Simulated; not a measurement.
Te4Se at 7 levels of theory: results, times and hardware

Te4Se has 5 atoms, and is taken here with a charge of −1 and with spin multiplicity 2. A run at the RPA@PBE/def2-TZVPD level (293 basis functions) took 46 s, on 4 threads of an Arm Neoverse V1, building on an earlier run. Every run below took under a minute.

Neighbour distances: Te–Te 2.72 to 3.13 Å, Te–Se 2.50 to 2.95 Å. Single points, run with an electronic-structure code. Settings: def2-TZVPD (293 functions); unrestricted; no search from other starts; core potential; started from an earlier run. Hardware for each run: 4 threads of an Arm Neoverse V1.

Method     Energy (hartree)  Correlation energy (hartree)  Wall time  Notes
BLYP-D4    −3473.73585       –                             18 s
revPBE-D4  −3473.88100       –                             16 s
B97M-V     −3473.36713       –                             48 s
r²SCAN-D4  −3474.28106       –                             31 s
PBE0-D4    −3473.63558       –                             31 s
MP2        −3470.14141       −2.14603                      52 s       25 frozen orbitals
RPA@PBE    −3470.65607       −2.74960                      46 s       25 frozen orbitals

No ratio to BLYP-D4 is drawn for the higher levels, because of a start from an earlier run.

The RPA@PBE run was launched with:
    dft run in.yaml --threads 4 --pin off --events-out ev --progress --plain --max-ram 4787MiB

Each time is the wall time of a single run on a shared host, where other jobs can slow it. The times of the program are those of a development build of December 2026. The results hold for the settings shown, and need not be converged.
